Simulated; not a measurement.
# What PBEsol and HSE06 cost for Ga10As10

The system is a slab of composition Ga10As10. A run at the HSE06 level (20 atoms, 6×4×1 k mesh) took 71 s, on one NVIDIA H100 GPU and 2 threads of an AMD EPYC 7R13 (Zen 3).

Cell: 20 atoms, edges of 3.990, 6.570 and 28.974 Å, angles of 90°. Single points, computed with an electronic-structure code. Settings: plane waves to 420 eV with PAW (an earlier set); no spin polarisation. Hardware for each run: one NVIDIA H100 GPU and 2 threads of an AMD EPYC 7R13 (Zen 3).

| Method | k mesh | Gap (eV) | Largest force (eV/Å) | Wall time | Notes |
| --- | --- | --- | --- | --- | --- |
| PBEsol | 10×6×1 | 0.75 | 0.010 | 14 s | also forces |
| HSE06 | 6×4×1 | 1.57 | – | 71 s |  |

No cost ratio is given, since the runs differ in settings.

Another structure of this composition, at the start: 20 atoms, edges of 3.981, 6.555 and 28.938 Å, angles of 90°. Relaxation of the atoms, computed with an electronic-structure code. Further output: fields on a grid. Settings: plane waves to 500 eV with PAW (an earlier set); an 8×6×1 k mesh; no spin polarisation. r²SCAN+rVV10 took 11 min on 4 threads of an AMD EPYC 7R43 (Zen 3). Result: gap 1.22 eV.

The r²SCAN+rVV10 run was launched with `dft run input.yaml --threads 4 --pin off --max-ram 10240MiB --backend cpu --events-out ev --progress --plain --runs-dir out`.

Times are wall-clock times, each measured once on a shared host, where other jobs can slow it. Other jobs may have used the GPU too. The program was a development build of December 2026, and later builds may differ in speed. Gaps lie between the cell's highest filled and lowest empty level on the k mesh. The results hold for the settings shown, and need not be converged.
